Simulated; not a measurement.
NH2: results and run times by method

NH2 has 3 atoms, and is taken here as neutral and with spin multiplicity 4, which need not be its ground state. A run at the full CI/aug-cc-pVDZ level (41 basis functions) finished in 2.4 min, on one NVIDIA H100 GPU and 2 threads of an AMD EPYC 7R13 (Zen 3). Every run below took under five minutes.

Neighbour distances: N–H 1.24 Å. No bond of normal length joins H and NH, which come within 0.83 Å. The geometry need not be a minimum. Single points, computed with an electronic-structure code.

Method          Basis                       Energy (hartree)  Correlation energy (hartree)  Wall time  Hardware                                            Notes
BLYP            aug-cc-pVDZ (41 functions)  −55.71793         –                             0.48 s     1 thread, AMD EPYC 7R13 (Zen 3)                     unrestricted
PBE             aug-cc-pVDZ (41 functions)  −55.66291         –                             0.48 s     1 thread, AMD EPYC 7R13 (Zen 3)                     unrestricted
r²SCAN          aug-cc-pVDZ (41 functions)  −55.71042         –                             0.82 s     1 thread, AMD EPYC 7R13 (Zen 3)                     unrestricted
HF              aug-cc-pVDZ (41 functions)  −55.46071         –                             0.16 s     1 thread, AMD EPYC 7R13 (Zen 3)                     unrestricted
B3LYP           aug-cc-pVDZ (41 functions)  −55.73885         –                             0.52 s     1 thread, AMD EPYC 7R13 (Zen 3)                     unrestricted
PBE0            aug-cc-pVDZ (41 functions)  −55.66998         –                             0.40 s     1 thread, AMD EPYC 7R13 (Zen 3)                     unrestricted
ωB97M-V         aug-cc-pVDZ (41 functions)  −55.70264         –                             1.3 s      1 thread, AMD EPYC 7R13 (Zen 3)                     unrestricted
B2PLYP          aug-cc-pVDZ (41 functions)  −55.68136         –                             0.55 s     1 thread, AMD EPYC 7R13 (Zen 3)                     1 frozen orbital; unrestricted
MP2             6-31++G** (31 functions)    −55.56628         −0.11104                      0.09 s     1 thread, Intel Xeon 6975P-C (Granite Rapids)       1 frozen orbital; unrestricted; no search from other starts
RPA@PBE         aug-cc-pVDZ (41 functions)  −55.69374         −0.24726                      0.55 s     1 thread, AMD EPYC 7R13 (Zen 3)                     1 frozen orbital; unrestricted
SC-NEVPT2(5,5)  aug-cc-pVDZ (41 functions)  −55.58037         –                             0.30 s     1 thread, AMD EPYC 7R13 (Zen 3)                     frozen core; restricted open-shell
CCSD(T)         aug-cc-pVDZ (41 functions)  −55.60686         −0.14615                      0.64 s     1 thread, AMD EPYC 7R13 (Zen 3)                     1 frozen orbital; unrestricted
CCSD(T)         cc-pVTZ (58 functions)      −55.64256         −0.17117                      3.5 s      1 thread, Arm Neoverse V1                           1 frozen orbital; unrestricted; also forces
CCSDT           cc-pVDZ (24 functions)      −55.59455         −0.14775                      0.87 s     1 thread, Intel Xeon 6975P-C (Granite Rapids)       1 frozen orbital; restricted open-shell
CCSDT(Q)        aug-cc-pVDZ (41 functions)  −55.60753         −0.14682                      10 s       1 thread, AMD EPYC 7R13 (Zen 3)                     1 frozen orbital; unrestricted
CCSDTQ          aug-cc-pVDZ (41 functions)  −55.60749         −0.15838                      27 s       1 × NVIDIA H100 + 2 threads, AMD EPYC 7R13 (Zen 3)  1 frozen orbital; restricted open-shell
full CI         aug-cc-pVDZ (41 functions)  −55.60744         –                             2.4 min    1 × NVIDIA H100 + 2 threads, AMD EPYC 7R13 (Zen 3)  1 frozen orbital; restricted open-shell

No ratio to PBE/aug-cc-pVDZ is drawn for the higher levels, because of different hardware or settings or searches for a lower state. CCSDT(Q)/aug-cc-pVDZ lies 0.67 millihartree below CCSD(T)/aug-cc-pVDZ. A busy host probably lengthened the run of CCSDTQ/aug-cc-pVDZ.

The full CI/aug-cc-pVDZ run was launched with:
    dft run in.yaml --threads 2 --pin off --events-out ev --progress --plain --max-ram 49920MiB --backend cuda --devices 0, --max-vram 37GiB

Times are wall-clock times, each measured once on a shared host, where other jobs can slow it. Other jobs may have used the GPU too. The times of the program are those of a development build of December 2026. Unless noted, its times include a search for a lower state from other starts. Results belong to these settings; their convergence is not shown here.
